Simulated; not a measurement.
# The cost of calculations on C5H3Cl3

C5H3Cl3 (SMILES C#CC=C(Cl)C(Cl)Cl) has 11 atoms, and is taken here as neutral and with spin multiplicity 1. A run at the CCSD(T)/def2-SVP level (139 basis functions) finished in 26 s, on 4 threads of an Arm Neoverse V1. Every run below took under a minute.

Neighbour distances: C–Cl 1.72 to 1.78 Å, C–C 1.21 to 1.49 Å, C–H 1.07 to 1.10 Å. Single points, run with an electronic-structure code. Each one ran with 4 threads of an Arm Neoverse V1.

| Method | Basis | Energy (hartree) | Correlation energy (hartree) | Wall time | Notes |
| --- | --- | --- | --- | --- | --- |
| MP2 | def2-TZVPP (323 functions) | −1570.94119 | −1.35193 | 12 s | 20 frozen orbitals |
| CCSD(T) | def2-SVP (139 functions) | −1570.04892 | −1.15171 | 26 s | 20 frozen orbitals |

No ratio is drawn from the two times, since the runs differ in settings.

Another geometry was used too. Neighbour distances: C–Cl 1.72 to 1.78 Å, C–C 1.20 to 1.49 Å, C–H 1.05 to 1.09 Å. Single point, computed with an electronic-structure code. Settings: def2-SVP (139 functions); no search from other starts. r²SCAN-D4 took 2.3 s on 4 threads of an Arm Neoverse V1. Result: energy −1572.06434 hartree.

The CCSD(T)/def2-SVP run was launched with `dft run input.yaml --threads 4 --pin off --max-ram 7830MiB --events-out events.jsonl --progress --plain --runs-dir runs`.

Each time is the wall time of a single run on a shared host, where other jobs can slow it. The program was a development build of December 2026, and later builds may differ in speed. Unless noted, its times include a search for a lower state from other starts. Results belong to these settings; their convergence is not shown here.
